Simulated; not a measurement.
# Timings for HfNH: PBE, CCSDT(Q) and more

HfNH has 3 atoms, and is taken here as neutral and with spin multiplicity 7, which need not be its ground state. A run at the CCSDT(Q)/def2-SVP level (51 basis functions) finished in 5.0 min, on 1 thread of an Arm Neoverse N1. Every run below took under ten minutes.

Neighbour distances: Hf–N 2.03 Å, N–H 1.02 Å. Single points, computed with an electronic-structure code. Settings: unrestricted; core potential.

| Method | Basis | Energy (hartree) | Correlation energy (hartree) | Wall time | Hardware | Notes |
| --- | --- | --- | --- | --- | --- | --- |
| PBE | def2-SVP (51 functions) | −102.90030 | – | 28 s | 1 thread, Arm Neoverse N1 |  |
| r²SCAN | def2-SVP (51 functions) | −102.94775 | – | 65 s | 1 thread, Arm Neoverse N1 |  |
| HF | def2-SVP (51 functions) | −102.18923 | – | 9.5 s | 1 thread, Arm Neoverse N1 |  |
| B3LYP | def2-SVP (51 functions) | −102.95849 | – | 40 s | 1 thread, Arm Neoverse N1 |  |
| PBE0 | def2-SVP (51 functions) | −102.87561 | – | 14 s | 1 thread, Arm Neoverse N1 |  |
| ωB97M-V | def2-SVP (51 functions) | −102.83240 | – | 81 s | 1 thread, Arm Neoverse N1 |  |
| B2PLYP | def2-SVP (51 functions) | −102.70667 | – | 22 s | 1 thread, Arm Neoverse N1 | 5 frozen orbitals |
| MP2 | def2-SVP (51 functions) | −102.43931 | −0.25008 | 17 s | 1 thread, Arm Neoverse N1 | no frozen orbitals |
| RPA@PBE | def2-SVP (51 functions) | −102.46770 | −0.30013 | 30 s | 1 thread, Arm Neoverse N1 | 5 frozen orbitals |
| RPA@PBE | def2-TZVPP (101 functions) | −102.63697 | −0.39366 | 9.0 s | 1 × NVIDIA H100 + 2 threads, AMD EPYC 7R13 (Zen 3) | 5 frozen orbitals |
| CCSD(T) | def2-SVP (51 functions) | −102.35267 | −0.16343 | 2.4 min | 1 thread, Arm Neoverse N1 | 5 frozen orbitals |
| CCSDT(Q) | def2-SVP (51 functions) | −102.35392 | −0.16469 | 5.0 min | 1 thread, Arm Neoverse N1 | 5 frozen orbitals |

No ratio to PBE/def2-SVP is drawn for the higher levels, because of different hardware or settings or searches for a lower state. CCSDT(Q)/def2-SVP lies 1.25 millihartree below CCSD(T)/def2-SVP. The T1 diagnostic reaches 0.071, so coupled cluster is less dependable here than usual.

The CCSDT(Q)/def2-SVP run was launched with `dft run in.yaml --threads 1 --pin off --events-out ev --progress --plain --max-ram 2393MiB`.

Times are wall-clock times, each measured once on a host shared with other jobs, which makes it rough. Other jobs may have used the GPU too. The times of the program are those of a development build of December 2026. Unless noted, its times include a search for a lower state from other starts. The results hold for the settings shown, and need not be converged.
